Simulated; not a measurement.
# C2HO2: results and run times by method

C2HO2 (SMILES C#[O+].[C-]#[O+]) has 5 atoms, and is taken here with a charge of +1 and with spin multiplicity 1. A run at the CCSD(T)/def2-QZVPP level (254 basis functions) needed 41 s, on 4 threads of an Intel Xeon at 2.5 GHz (Skylake/Cascade Lake). Every run below took under a minute.

Neighbour distances: C–O 1.11 Å, C–H 1.30 Å. No bond of normal length joins CO and CHO, which come within 1.50 Å. Single points, computed with an electronic-structure code. Hardware for each run: 4 threads of an Intel Xeon at 2.5 GHz (Skylake/Cascade Lake).

| Method | Basis | Energy (hartree) | Correlation energy (hartree) | Wall time | Notes |
| --- | --- | --- | --- | --- | --- |
| LDA | def2-TZVPP | −225.19687 | – | 1.4 s |  |
| PBE-D4 | def2-TZVPP | −226.73690 | – | 2.1 s |  |
| r²SCAN-D4 | def2-TZVPP | −226.86090 | – | 3.2 s |  |
| B3LYP-D4 | def2-TZVPP | −226.98569 | – | 2.6 s |  |
| PBE0-D4 | def2-SVP (61 functions) | −226.46035 | – | 1.1 s |  |
| ωB97M-V | def2-TZVPP | −226.92796 | – | 5.1 s |  |
| B2PLYP | def2-TZVPP | −226.83562 | – | 4.3 s | 4 frozen orbitals |
| CCSD(T) | def2-TZVPP | −226.57436 | −0.76299 | 8.5 s | 4 frozen orbitals |
| CCSD(T) | def2-QZVPP (254 functions) | −226.63144 | −0.81054 | 41 s | 4 frozen orbitals |

No ratio to PBE-D4/def2-TZVPP is drawn for the higher levels, because of different settings or possibly different loads on the hosts.

The CCSD(T)/def2-QZVPP run was launched with `dft run input.yaml --threads 4 --pin off --max-ram 10240MiB --backend cpu --events-out ev --progress --plain --runs-dir out`.

Times are wall-clock times, each measured once on a host shared with other jobs, which makes it rough. The program was a development build of December 2026, and later builds may differ in speed. Unless noted, its times include a search for a lower state from other starts. Results belong to these settings; their convergence is not shown here.
